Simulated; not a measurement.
# What PBE and r²SCAN cost for KBa4Ti5O14F

The system is a periodic cell of composition KBa4Ti5O14F. A run at the r²SCAN level (25 atoms, 5×5×1 k mesh) took 56 s, on 1 thread of an Arm Neoverse V2.

Cell: 25 atoms, space group P4/mmm, edges of 4.009, 4.009 and 20.331 Å, angles of 90°, 13.07 Å³ per atom. Single points with forces, stress, populations and field gradients, run with an electronic-structure code. Settings: a 5×5×1 k mesh; no spin polarisation. Each one ran with 1 thread of an Arm Neoverse V2.
- PBE (plane waves to 420 eV with PAW): 25 s; gap 1.29 eV, pressure −1.7 GPa, largest force 0.154 eV/Å
- r²SCAN (plane waves to 500 eV with PAW; also fields on a grid): 56 s; gap 1.59 eV, pressure −5.2 GPa, largest force 0.122 eV/Å

No ratio is drawn from the two times, since the runs differ in settings.

The r²SCAN run was launched with `dft run input.yaml --threads 1 --pin off --max-ram 2560MiB --backend cpu --events-out ev --progress --plain --runs-dir out`.

Times are wall-clock times, each measured once on a shared host, where other jobs can slow it. The program was a development build of December 2026, and later builds may differ in speed. Gaps are read on the k mesh, which can miss the band edges. Results belong to these settings; their convergence is not shown here.
